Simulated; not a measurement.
# Timings for LiAg: PBE, CCSD(T) and more

LiAg has 2 atoms, and is taken here with a charge of +1 and with spin multiplicity 2. A run at the CCSD(T)/def2-QZVPP level (123 basis functions) needed 7.5 s, on one NVIDIA H100 GPU and 2 threads of an AMD EPYC 7R13 (Zen 3). Every run below took under ten seconds.

Neighbour distances: Li–Ag 2.40 Å. Single points, run with an electronic-structure code. Settings: unrestricted; core potential.

| Method | Basis | Energy (hartree) | Correlation energy (hartree) | Wall time | Hardware | Notes |
| --- | --- | --- | --- | --- | --- | --- |
| PBE-D4 | def2-TZVPP (75 functions) | −154.26180 | – | 0.75 s | 2 threads, AMD EPYC 7R13 (Zen 3) |  |
| r²SCAN-D4 | def2-TZVPP (75 functions) | −154.31899 | – | 1.6 s | 2 threads, AMD EPYC 7R13 (Zen 3) |  |
| B3LYP-D4 | def2-TZVPP (75 functions) | −154.33627 | – | 1.1 s | 2 threads, AMD EPYC 7R13 (Zen 3) |  |
| PBE0-D4 | def2-TZVPP (75 functions) | −154.25053 | – | 0.95 s | 2 threads, AMD EPYC 7R13 (Zen 3) |  |
| ωB97M-V | def2-TZVPP (75 functions) | −154.19845 | – | 2.9 s | 2 threads, AMD EPYC 7R13 (Zen 3) |  |
| B2PLYP | def2-TZVPP (75 functions) | −154.18490 | – | 2.1 s | 2 threads, AMD EPYC 7R13 (Zen 3) | no frozen orbitals |
| CCSD(T) | def2-TZVPP (75 functions) | −154.04851 | −0.67470 | 4.0 s | 2 threads, AMD EPYC 7R13 (Zen 3) | no frozen orbitals |
| CCSD(T) | def2-QZVPP (123 functions) | −154.13557 | −0.75962 | 7.5 s | 1 × NVIDIA H100 + 2 threads, AMD EPYC 7R13 (Zen 3) | no frozen orbitals |

No ratio to PBE-D4/def2-TZVPP is drawn for the higher levels, because of different hardware or settings or searches for a lower state.

The CCSD(T)/def2-QZVPP run was launched with `dft run in.yaml --threads 2 --pin off --events-out ev --progress --plain --max-ram 32768MiB --backend cuda --devices 0, --max-vram 18GiB`.

Each time is the wall time of a single run on a shared host, where other jobs can slow it. Other jobs may have used the GPU too. The times of the program are those of a development build of December 2026. Unless noted, its times include a search for a lower state from other starts. The results hold for the settings shown, and need not be converged.
